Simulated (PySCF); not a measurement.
The cost of calculations on C8H8O

C8H8O (SMILES C#CC1(C2=CC2O)CC1) has 17 atoms, and is taken here as neutral and with spin multiplicity 1. A run at the ωB97X-D3(BJ)/ma-def2-SVP level (202 basis functions) took 14 s in PySCF, on 1 thread of an Arm Neoverse V1. Every run below took under a minute.

Neighbour distances: C–O 1.40 Å, C–C 1.21 to 1.53 Å, O–H 0.96 Å, C–H 1.07 to 1.11 Å. Single points, computed with PySCF 2.14.0 (with in-house routines). Settings: density fitting. Hardware for each run: 1 thread of an Arm Neoverse V1.

Method        Basis                        Energy (hartree)  HOMO–LUMO gap (eV)  Dipole (D)  Wall time  Notes
TPSSh-D3(BJ)  cc-pVDZ (166 functions)      −384.76329        6.09                0.84        24 s
ωB97X-D3(BJ)  ma-def2-SVP (202 functions)  −384.61110        10.89               1.45        14 s       continuum solvent, ethanol

No cost ratio is given, since the runs differ in settings.

Each time is the wall time of a single run on a shared host, where other jobs can slow it. Results belong to these settings; their convergence is not shown here.
